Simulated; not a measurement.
# How long does PBE0 take for CH6BSi?

CH6BSi (SMILES B[CH+][SiH3]) has 9 atoms, and is taken here with a charge of +1 and with spin multiplicity 1. A geometry optimisation at the PBE0-D4/def2-TZVP level (135 basis functions) needed 57 s, on 2 threads of an Arm Neoverse V2.

Neighbour distances at the start include: Si–C 1.95 Å, B–C 1.44 Å, Si–H 1.46 to 1.47 Å, C–H 1.08 Å. Geometry optimisation, run with an electronic-structure code. Settings: def2-TZVP (135 functions). PBE0-D4 took 57 s on 2 threads of an Arm Neoverse V2. Result: energy −355.53808 hartree.

Neighbour distances at the start include: Si–C 2.00 Å, B–C 1.43 Å, Si–H 1.47 to 1.48 Å, C–H 1.10 Å. Geometry optimisation, run with an electronic-structure code. Settings: def2-SVP (76 functions). PBE-D4 took 22 s on 2 threads of an Arm Neoverse V2. Result: energy −355.31688 hartree.

The PBE0-D4/def2-TZVP run was launched with `dft run in.yaml --threads 2 --pin off --events-out ev --progress --plain --max-ram 4352MiB`.

Each time is the wall time of a single run on a shared host, where other jobs can slow it. The times of the program are those of a development build of December 2026. Unless noted, its times include a search for a lower state from other starts. The results hold for the settings shown, and need not be converged.
